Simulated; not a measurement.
How long does CCSD(T) take for C2H5BO?

C2H5BO has 9 atoms, and is taken here as neutral and with spin multiplicity 1. A run at the CCSD(T)/def2-TZVPP level (194 basis functions) needed 60 s, on 2 threads of an Arm Neoverse V1. Every run below took under five minutes.

Neighbour distances include: C–O 1.41 Å, C–C 1.52 Å, B–C 1.54 Å, O–H 0.96 Å. Single points, run with an electronic-structure code. Settings: def2-TZVPP (194 functions). Each one ran with 2 threads of an Arm Neoverse V1.

Method     Energy (hartree)  Correlation energy (hartree)  HOMO–LUMO gap (eV)  Wall time  Notes
PBE-D4     −178.99773        –                             –                   2.0 s
r²SCAN-D4  −179.11917        –                             –                   4.0 s
B3LYP-D4   −179.24742        –                             –                   2.5 s
PBE0-D4    −179.01620        –                             4.54                2.7 s
ωB97M-V    −179.15528        –                             –                   8.5 s
CCSD(T)    −178.86273        −0.71938                      –                   60 s       4 frozen orbitals

With matching settings and hardware, r²SCAN-D4 took about 2.0 times as long as PBE-D4, ωB97M-V about 4.3 times and CCSD(T) about 30 times.

The CCSD(T) run was launched with:
    dft run in.yaml --threads 2 --pin off --events-out ev --progress --plain --max-ram 4352MiB

Times are wall-clock times, each measured once on a host shared with other jobs, which makes it rough. The program was a development build of December 2026, and later builds may differ in speed. Unless noted, its times include a search for a lower state from other starts. Results belong to these settings; their convergence is not shown here.
